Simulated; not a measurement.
How long does CCSD(T) take for Si4H7?

Si4H7 has 11 atoms, and is taken here with a charge of +1 and with spin multiplicity 1. A run at the CCSD(T)/def2-SVP level (107 basis functions) finished in 3.6 s, on 2 threads of an Intel Xeon Platinum 8375C (Ice Lake). Every run below took under ten seconds.

Neighbour distances: Si–Si 2.30 to 2.74 Å, Si–H 1.48 to 1.50 Å. Single points, run with an electronic-structure code. Each one ran with 2 threads of an Intel Xeon Platinum 8375C (Ice Lake).

Method   Basis                       Energy (hartree)  Correlation energy (hartree)  HOMO–LUMO gap (eV)  Wall time  Notes
PBE0     def2-TZVPD (235 functions)  −1161.41809       –                             4.30                8.4 s      also forces
MP2      def2-TZVPP (266 functions)  −1160.01165       −0.46851                      –                   8.4 s      20 frozen orbitals
CCSD(T)  def2-SVP (107 functions)    −1159.59881       −0.46742                      –                   3.6 s      20 frozen orbitals

No ratio to PBE0/def2-TZVPD is drawn for MP2/def2-TZVPP or CCSD(T)/def2-SVP, since the runs differ in settings.

The CCSD(T)/def2-SVP run was launched with:
    dft run input.yaml --threads 2 --pin off --max-ram 4350MiB --events-out events.jsonl --progress --plain --runs-dir runs

Each time is the wall time of a single run on a host shared with other jobs, which makes it rough. The program was a development build of December 2026, and later builds may differ in speed. Unless noted, its times include a search for a lower state from other starts. Results belong to these settings; their convergence is not shown here.
